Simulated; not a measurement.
# What revPBE and PBE0 cost for HfH3Se3Cl

HfH3Se3Cl (SMILES [Cl][Hf]([SeH])([SeH])[SeH]) has 8 atoms, and is taken here as neutral and with spin multiplicity 3, which need not be its ground state. A run at the PBE0/def2-SVPD level (209 basis functions) finished in 2.8 min, on 2 threads of an Arm Neoverse V1. Every run below took under five minutes.

Neighbour distances: Hf–Se 2.54 to 2.55 Å, Hf–Cl 2.34 Å, Se–H 1.48 Å. Single point, computed with an electronic-structure code. Settings: def2-SVPD (209 functions); unrestricted; core potential. PBE0 took 2.8 min on 2 threads of an Arm Neoverse V1. Result: energy −7712.74177 hartree.

Another geometry was used too. Neighbour distances: Hf–Se 2.55 to 2.56 Å, Hf–Cl 2.32 Å, Se–H 1.47 to 1.48 Å. Single point, run with an electronic-structure code. Settings: def2-TZVPD (287 functions); unrestricted; core potential. revPBE-D3(BJ) took 1.8 min on 4 threads of an Arm Neoverse V1. Result: energy −7714.19579 hartree.

The PBE0/def2-SVPD run was launched with `dft run input.yaml --threads 2 --pin off --max-ram 6090MiB --events-out events.jsonl --progress --plain --runs-dir runs`.

Times are wall-clock times, each measured once on a host shared with other jobs, which makes it rough. The program was a development build of December 2026, and later builds may differ in speed. Unless noted, its times include a search for a lower state from other starts. The results hold for the settings shown, and need not be converged.
